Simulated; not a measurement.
# Timings for C2HAlCa: HF and r²SCAN

C2HAlCa has 5 atoms, and is taken here as neutral and with spin multiplicity 1. A run at the r²SCAN-D4/def2-SVP level (75 basis functions) needed 4.5 s, on 1 thread of an Arm Neoverse V1. Every run below took under ten seconds.

Neighbour distances: Ca–C 2.47 Å, Al–C 1.92 Å, C–C 1.26 Å, C–H 1.09 Å. Single points, computed with an electronic-structure code. Hardware for each run: 1 thread of an Arm Neoverse V1.
- r²SCAN-D4 (def2-SVP, 75 functions; no search from other starts): 4.5 s; energy −996.35642 hartree
- HF (STO-3G, 33 functions): 0.31 s; energy −984.22401 hartree

No ratio is drawn from the two times, since the runs differ in settings.

The r²SCAN-D4/def2-SVP run was launched with `dft run input.yaml --threads 1 --pin off --max-ram 2610MiB --events-out events.jsonl --progress --plain --runs-dir runs`.

Times are wall-clock times, each measured once on a shared host, where other jobs can slow it. The program was a development build of December 2026, and later builds may differ in speed. Unless noted, its times include a search for a lower state from other starts. Results belong to these settings; their convergence is not shown here.
